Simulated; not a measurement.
# What r²SCAN and CCSD(T) cost for Si3H8SO2

Si3H8SO2 (SMILES O[SiH2]O[SiH2]S[SiH3]) has 14 atoms, and is taken here as neutral and with spin multiplicity 1. A run at the CCSD(T)/def2-SVP level (140 basis functions) finished in 17 s, on 4 threads of an Arm Neoverse V1. Every run below took under a minute.

Neighbour distances: Si–S 2.16 to 2.17 Å, Si–O 1.65 to 1.67 Å, Si–H 1.48 to 1.49 Å, O–H 0.97 Å. Single points, computed with an electronic-structure code. Each run used 4 threads of an Arm Neoverse V1.

| Method | Basis | Energy (hartree) | Correlation energy (hartree) | Wall time | Notes |
| --- | --- | --- | --- | --- | --- |
| MP2 | def2-TZVPP (342 functions) | −1420.06257 | −1.02503 | 9.3 s | 22 frozen orbitals |
| CCSD(T) | def2-SVP (140 functions) | −1419.27007 | −0.88682 | 17 s | 22 frozen orbitals |

No cost ratio is given, since the runs differ in settings.

Another geometry was used too. Neighbour distances: Si–S 2.15 Å, Si–O 1.61 to 1.64 Å, Si–H 1.45 to 1.46 Å, O–H 0.96 Å. Single point, computed with an electronic-structure code. Settings: def2-SVP (140 functions); no search from other starts. r²SCAN-D4 took 2.1 s on 4 threads of an Arm Neoverse V1. Result: energy −1421.40024 hartree.

The CCSD(T)/def2-SVP run was launched with `dft run input.yaml --threads 4 --pin off --max-ram 7830MiB --events-out events.jsonl --progress --plain --runs-dir runs`.

Times are wall-clock times, each measured once on a shared host, where other jobs can slow it. The program was a development build of December 2026, and later builds may differ in speed. Unless noted, its times include a search for a lower state from other starts. The results hold for the settings shown, and need not be converged.
